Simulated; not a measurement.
# The cost of calculations on CH3MgO

CH3MgO has 6 atoms, and is taken here with a charge of +1 and with spin multiplicity 1. A geometry optimisation at the PBE0-D4/def2-TZVP level (112 basis functions) finished in 28 s, on 2 threads of an Intel Xeon Platinum 8259CL (Cascade Lake). Every run below took under a minute.

Neighbour distances include: Mg–O 2.25 Å, Mg–C 2.21 Å, C–O 1.26 Å, Mg–H 1.55 Å. Single points, computed with an electronic-structure code. Hardware for each run: 1 thread of an AMD EPYC 7R43 (Zen 3).

| Method | Basis | Energy (hartree) | Wall time | Notes |
| --- | --- | --- | --- | --- |
| r²SCAN-D4 | def2-SVP (61 functions) | −314.60304 | 1.4 s | no search from other starts |
| HF | STO-3G (22 functions) | −309.88631 | 0.14 s |  |

No cost ratio is given, since the runs differ in settings.

Neighbour distances at the start include: Mg–O 2.25 Å, Mg–C 2.21 Å, C–O 1.26 Å, Mg–H 1.55 Å. Geometry optimisation, run with an electronic-structure code. Settings: def2-TZVP (112 functions). PBE0-D4 took 28 s on 2 threads of an Intel Xeon Platinum 8259CL (Cascade Lake). Result: energy −314.68570 hartree.

The PBE0-D4/def2-TZVP run was launched with `dft run in.yaml --threads 2 --pin off --events-out ev --progress --plain --max-ram 4352MiB`.

Times are wall-clock times, each measured once on a host shared with other jobs, which makes it rough. The program was a development build of December 2026, and later builds may differ in speed. Unless noted, its times include a search for a lower state from other starts. Results belong to these settings; their convergence is not shown here.
